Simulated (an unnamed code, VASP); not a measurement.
# Cu2Te: results and run times by method

The system is a crystal of composition Cu2Te. A run at the HSE06 level (3 atoms, 4×4×4 k mesh) finished in 40 min in VASP, with 1 MPI rank on an AMD EPYC 7R13 (Zen 3).

Cell: 3 atoms, space group Fm-3m, edges of 4.327 Å, angles of 60°, 19.09 Å³ per atom. Single points, computed with VASP 6.6.1. Settings: plane waves to 520 eV with PAW (Cu, Te); no spin polarisation.

| Method | k mesh | Gap (eV) | Pressure (GPa) | Wall time | Hardware | Notes |
| --- | --- | --- | --- | --- | --- | --- |
| PBE | 6×6×6 | none | 2.2 | 20 s | 1 MPI rank, Intel Xeon Platinum 8488C (Sapphire Rapids) |  |
| r²SCAN | 6×6×6 | 0.29 | 0.0 | 51 s | 1 MPI rank, Intel Xeon Platinum 8488C (Sapphire Rapids) |  |
| HSE06 | 4×4×4 | 0.79 | 2.1 | 40 min | 1 MPI rank, AMD EPYC 7R13 (Zen 3) | also fields on a grid |
| PBE0 | 6×6×6 | 1.36 | 1.4 | 66 min | 4 MPI ranks, Intel Xeon Platinum 8259CL (Cascade Lake) | also fields on a grid |

No ratio to PBE is drawn for r²SCAN, HSE06 or PBE0, because of different hardware or settings or possibly different loads on the hosts. PBE0 gives a gap of 1.36 eV where PBE gives none. The times of r²SCAN, HSE06 and PBE0 include a first step with PBE, which took 14 s, 15 s and 8.1 s.

The cell is the same as above. Single points with forces and stress, run with the unnamed code. Settings: no spin polarisation.

| Method | Basis | k mesh | Gap (eV) | Pressure (GPa) | Notes |
| --- | --- | --- | --- | --- | --- |
| PBE | PAW, 420 eV | 6×6×6 | none | 2.1 | also fields on a grid |
| r²SCAN | PAW, 500 eV | 6×6×6 | 0.27 | 0.0 |  |
| HSE06 | PAW, 420 eV | 4×4×4 | 0.93 | 2.4 | also fields on a grid |

No ratio to PBE is drawn for r²SCAN or HSE06, since the runs differ in hardware and settings.

The starting cell is the same as above. Relaxation of cell and atoms, run with VASP 6.6.1. Settings: plane waves to 600 eV with PAW (Cu, Te); a 4×4×4 k mesh; no spin polarisation. HSE06 took 62 min with 1 MPI rank on an AMD EPYC 7R13 (Zen 3). Result: relaxed volume 19.72 Å³/atom, gap 0.71 eV.

The time of HSE06 includes a first relaxation with PBE, which took 37 s.

Starting cell: 3 atoms, space group Fm-3m, edges of 4.331 Å, angles of 60°, 19.15 Å³ per atom. Relaxation of cell and atoms, run with the unnamed code. Settings: plane waves to 500 eV with PAW; a 10×10×10 k mesh; no spin polarisation; r²SCAN. Result: relaxed volume 19.06 Å³/atom, gap 0.28 eV.

Each step of the HSE06 (VASP, single point) run was launched with `mpirun -np 1 vasp_std > vasp.out`.

Times are wall-clock times, each measured once on a host shared with other jobs, which makes it rough. The unnamed code was a development build of December 2026. Gaps are read on the k mesh, which can miss the band edges. Results belong to these settings; their convergence is not shown here.
